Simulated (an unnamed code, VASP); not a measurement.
# Rb2PtTe2 at 2 levels of theory: results, times and hardware

The system is a crystal of composition Rb2PtTe2. A relaxation of cell and atoms at the r²SCAN+rVV10 level (10 atoms, 4×4×4 k mesh) needed 89 s in the unnamed code, on 4 threads of an Arm Neoverse V2.

Starting cell: 10 atoms, space group P4/mbm, edges of 7.338, 7.338 and 5.754 Å, angles of 90°, 30.99 Å³ per atom. Relaxation of cell and atoms, run with the unnamed code. Further output: fields on a grid. Settings: plane waves to 500 eV with PAW; a 4×4×4 k mesh; no spin polarisation. r²SCAN+rVV10 took 89 s on 4 threads of an Arm Neoverse V2. Result: relaxed volume 31.53 Å³/atom, no gap.

The cell is the same as at the start above. Single point with forces, stress and fields on a grid, run with VASP 6.6.1. Settings: plane waves to 500 eV with PAW (Pt, Rb_sv, Te); a 4×4×4 k mesh; no spin polarisation; PBEsol with 1 MPI rank on an Intel Xeon. Result: no gap, pressure 0.0 GPa.

The r²SCAN+rVV10 run was launched with `dft run input.yaml --threads 4 --pin off --max-ram 4608MiB --backend cpu --events-out ev --progress --plain --runs-dir out`.

Each time is the wall time of a single run on a shared host, where other jobs can slow it. The times of the unnamed code are those of a development build of December 2026. Results belong to these settings; their convergence is not shown here.
